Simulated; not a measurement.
# What PBE and B2PLYP cost for Ti2SCl6

Ti2SCl6 has 9 atoms, and is taken here with a charge of +1 and with spin multiplicity 2. A run at the B2PLYP/def2-TZVP level (349 basis functions) finished in 32 s, on 4 threads of an Intel Xeon 6975P-C (Granite Rapids), building on an earlier run. Every run below took under a minute.

Neighbour distances: Ti–Ti 3.52 Å, Ti–Cl 2.16 to 2.17 Å, Ti–S 2.26 Å. Single points, computed with an electronic-structure code. Settings: def2-TZVP (349 functions); unrestricted; no search from other starts. Each one ran with 4 threads of an Intel Xeon 6975P-C (Granite Rapids).

| Method | Energy (hartree) | Wall time | Notes |
| --- | --- | --- | --- |
| PBE-D4 | −4856.90156 | 11 s | started from an earlier run |
| PBE0-D4 | −4857.12615 | 22 s |  |
| B2PLYP | −4857.31851 | 32 s | 45 frozen orbitals; started from an earlier run |

No ratio to PBE-D4 is drawn for PBE0-D4 or B2PLYP, because of different settings or a start from an earlier run.

The B2PLYP run was launched with `dft run in.yaml --threads 4 --pin off --events-out ev --progress --plain --max-ram 8704MiB`.

Times are wall-clock times, each measured once on a host shared with other jobs, which makes it rough. The program was a development build of December 2026, and later builds may differ in speed. Results belong to these settings; their convergence is not shown here.
